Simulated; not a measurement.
# What PBE and r²SCAN cost for Ti4C3

The system is a crystal of composition Ti4C3. A run at the r²SCAN level (7 atoms, 12×12×12 k mesh) took 27 s, on 1 thread of an AMD EPYC 9R45 (Zen 5). Every run below took under five minutes.

Cell: 7 atoms, space group R-3m, edges of 9.940 Å, angles of 17.9°, 11.59 Å³ per atom. Single points with forces and stress, run with an electronic-structure code. Settings: a 12×12×12 k mesh; no spin polarisation. Each run used 1 thread of an AMD EPYC 9R45 (Zen 5).

| Method | Basis | Gap (eV) | Pressure (GPa) | Largest force (eV/Å) | Wall time | Notes |
| --- | --- | --- | --- | --- | --- | --- |
| PBE | PAW, 420 eV | none | 0.0 | 0.007 | 99 s | also bands on a path, DOS, Bader charges, populations and fields on a grid |
| r²SCAN | PAW, 500 eV | none | −1.2 | 0.067 | 27 s |  |

No cost ratio is given, since the runs differ in settings.

The r²SCAN run was launched with `dft run input.yaml --threads 1 --pin off --max-ram 2560MiB --backend cpu --events-out ev --progress --plain --runs-dir out`.

Times are wall-clock times, each measured once on a host shared with other jobs, which makes it rough. The program was a development build of December 2026, and later builds may differ in speed. Results belong to these settings; their convergence is not shown here.
